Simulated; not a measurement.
# CH8AlO2Si: results and run times by method

CH8AlO2Si has 13 atoms, and is taken here as neutral and with spin multiplicity 2. A run at the CCSD(T)/def2-TZVPP level (289 basis functions) needed 7.0 s, on one NVIDIA H100 GPU and 4 threads of an AMD EPYC 7R13 (Zen 3).

Neighbour distances include: Si–O 1.62 Å, Al–O 1.74 to 2.04 Å, Al–C 1.97 Å, Si–H 1.49 Å. The geometry need not be a minimum. Single points, computed with an electronic-structure code. Settings: unrestricted.

| Method | Basis | Energy (hartree) | Correlation energy (hartree) | Wall time | Hardware | Notes |
| --- | --- | --- | --- | --- | --- | --- |
| LDA | def2-TZVPP (289 functions) | −721.76143 | – | 2.4 s | 4 threads, AMD EPYC 7R13 (Zen 3) |  |
| PBE-D4 | def2-TZVPP (289 functions) | −724.96640 | – | 3.7 s | 4 threads, AMD EPYC 7R13 (Zen 3) |  |
| B97M-V | def2-TZVPP (289 functions) | −725.29467 | – | 12 s | 4 threads, AMD EPYC 7R13 (Zen 3) |  |
| r²SCAN-D4 | def2-TZVPP (289 functions) | −725.32712 | – | 7.0 s | 4 threads, AMD EPYC 7R13 (Zen 3) |  |
| HF | STO-3G (41 functions) | −714.37069 | – | 0.30 s | 4 threads, AMD EPYC 7R13 (Zen 3) |  |
| B3LYP-D4 | def2-TZVPP (289 functions) | −725.54383 | – | 6.0 s | 4 threads, AMD EPYC 7R13 (Zen 3) |  |
| PBE0-D4 | def2-TZVPP (289 functions) | −725.02976 | – | 7.0 s | 4 threads, AMD EPYC 7R13 (Zen 3) |  |
| ωB97M-V | def2-TZVPP (289 functions) | −725.35248 | – | 15 s | 4 threads, AMD EPYC 7R13 (Zen 3) |  |
| B2PLYP | def2-TZVPP (289 functions) | −725.10122 | – | 9.5 s | 4 threads, AMD EPYC 7R13 (Zen 3) | 13 frozen orbitals |
| MP2 | def2-QZVPP (551 functions) | −724.26463 | −0.92925 | 3.6 s | 1 × NVIDIA H100 + 4 threads, AMD EPYC 7R13 (Zen 3) | 13 frozen orbitals |
| RPA@PBE | def2-TZVPP (289 functions) | −724.69093 | −1.44932 | 9.0 s | 4 threads, AMD EPYC 7R13 (Zen 3) | 13 frozen orbitals |
| CCSD(T) | def2-TZVPP (289 functions) | −724.24873 | −0.94000 | 7.0 s | 1 × NVIDIA H100 + 4 threads, AMD EPYC 7R13 (Zen 3) | 13 frozen orbitals |

No ratio to PBE-D4/def2-TZVPP is drawn for the higher levels, because of different hardware or settings or searches for a lower state.

Neighbour distances at the start include: Si–O 1.68 Å, Al–O 1.78 to 2.01 Å, Al–C 1.98 Å, Si–H 1.48 Å. Geometry optimisation, computed with an electronic-structure code. Settings: def2-TZVP (215 functions); unrestricted. PBE0-D4 took 29 s on one NVIDIA H100 GPU and 4 threads of an AMD EPYC 7R13 (Zen 3). Result: energy −725.01425 hartree, dipole 2.58 D.

The CCSD(T)/def2-TZVPP run was launched with `dft run in.yaml --threads 4 --pin off --events-out ev --progress --plain --max-ram 46080MiB --backend cuda --devices 0, --max-vram 37GiB`.

Each time is the wall time of a single run on a shared host, where other jobs can slow it. Other jobs may have used the GPU too. The program was a development build of December 2026, and later builds may differ in speed. Unless noted, its times include a search for a lower state from other starts. The results hold for the settings shown, and need not be converged.
